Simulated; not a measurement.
# How long does CCSDT(Q) take for SiAsH3?

SiAsH3 has 5 atoms, and is taken here as neutral and with spin multiplicity 5, which need not be its ground state. A run at the CCSDT(Q)/cc-pVDZ level (60 basis functions) took 36 s, on 1 thread of an Arm Neoverse V2. Every run below took under a minute.

Neighbour distances: Si–As 2.36 Å, Si–H 1.49 Å. Single points, computed with an electronic-structure code. Settings: unrestricted.

| Method | Basis | Energy (hartree) | Correlation energy (hartree) | Dipole (D) | Wall time | Hardware | Notes |
| --- | --- | --- | --- | --- | --- | --- | --- |
| PBE | cc-pVDZ (60 functions) | −2526.39441 | – | – | 2.1 s | 1 thread, Arm Neoverse V2 |  |
| r²SCAN | cc-pVDZ (60 functions) | −2526.84651 | – | 1.68 | 6.5 s | 1 thread, Arm Neoverse V2 | also forces |
| HF | cc-pVDZ (60 functions) | −2524.63855 | – | – | 0.99 s | 1 thread, Arm Neoverse V2 |  |
| B3LYP | cc-pVDZ (60 functions) | −2526.94544 | – | – | 2.9 s | 1 thread, Arm Neoverse V2 |  |
| r²SCAN0 | cc-pVDZ (60 functions) | −2526.83416 | – | – | 6.5 s | 1 thread, Arm Neoverse V2 |  |
| r²SCANh | cc-pVDZ (60 functions) | −2526.84132 | – | – | 6.5 s | 1 thread, Arm Neoverse V2 |  |
| B2PLYP | cc-pVDZ (60 functions) | −2526.32834 | – | – | 2.9 s | 1 thread, Arm Neoverse V2 | 19 frozen orbitals |
| RPA@PBE | cc-pVDZ (60 functions) | −2524.95676 | −0.34698 | – | 3.0 s | 1 thread, Arm Neoverse V2 | 19 frozen orbitals |
| CCSD | cc-pVDZ (60 functions) | −2524.84452 | −0.20598 | – | 4.6 s | 1 thread, Arm Neoverse V2 | 19 frozen orbitals |
| CCSD(T) | cc-pVDZ (60 functions) | −2524.84945 | −0.21091 | – | 8.5 s | 1 thread, Arm Neoverse V2 | 19 frozen orbitals; also forces |
| CCSD(T) | cc-pVTZ (119 functions) | −2524.98780 | −0.25755 | – | 16 s | 1 × NVIDIA H100 + 2 threads, AMD EPYC 7R13 (Zen 3) | 19 frozen orbitals; also forces |
| CCSDT(Q) | cc-pVDZ (60 functions) | −2524.85081 | −0.21226 | – | 36 s | 1 thread, Arm Neoverse V2 | 19 frozen orbitals |

No ratio to PBE/cc-pVDZ is drawn for the higher levels, because of different hardware or settings or searches for a lower state. CCSDT(Q)/cc-pVDZ lies 1.36 millihartree below CCSD(T)/cc-pVDZ.

The CCSDT(Q)/cc-pVDZ run was launched with `dft run in.yaml --threads 1 --pin off --events-out ev --progress --plain --max-ram 2393MiB`.

Times are wall-clock times, each measured once on a shared host, where other jobs can slow it. Other jobs may have used the GPU too. The times of the program are those of a development build of December 2026. Unless noted, its times include a search for a lower state from other starts. Results belong to these settings; their convergence is not shown here.
